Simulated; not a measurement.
# How long does CCSD(T) take for C3H8O3Si2?

C3H8O3Si2 (SMILES O[SiH]1O[SiH2]C2(CC2)O1) has 16 atoms, and is taken here as neutral and with spin multiplicity 1. A run at the CCSD(T)/def2-SVP level (160 basis functions) needed 56 s, on 4 threads of an Arm Neoverse V1. Every run below took under a minute.

Neighbour distances include: Si–O 1.65 to 1.68 Å, Si–C 1.90 Å, C–O 1.43 Å, C–C 1.51 Å. Single points, run with an electronic-structure code. Each run used 4 threads of an Arm Neoverse V1.

| Method | Basis | Energy (hartree) | Correlation energy (hartree) | Wall time | Notes |
| --- | --- | --- | --- | --- | --- |
| MP2 | def2-TZVPP (382 functions) | −922.47877 | −1.43323 | 14 s | 16 frozen orbitals |
| CCSD(T) | def2-SVP (160 functions) | −921.64457 | −1.23402 | 56 s | 16 frozen orbitals |

No ratio is drawn from the two times, since the runs differ in settings.

Another geometry was used too. Neighbour distances include: Si–O 1.61 to 1.65 Å, Si–C 1.90 Å, C–O 1.41 Å, C–C 1.50 Å. Single point, run with an electronic-structure code. Settings: def2-SVP (160 functions); no search from other starts. r²SCAN-D4 took 2.5 s on 4 threads of an Arm Neoverse V1. Result: energy −923.24471 hartree.

The CCSD(T)/def2-SVP run was launched with `dft run input.yaml --threads 4 --pin off --max-ram 7830MiB --events-out events.jsonl --progress --plain --runs-dir runs`.

Each time is the wall time of a single run on a shared host, where other jobs can slow it. The program was a development build of December 2026, and later builds may differ in speed. Unless noted, its times include a search for a lower state from other starts. Results belong to these settings; their convergence is not shown here.
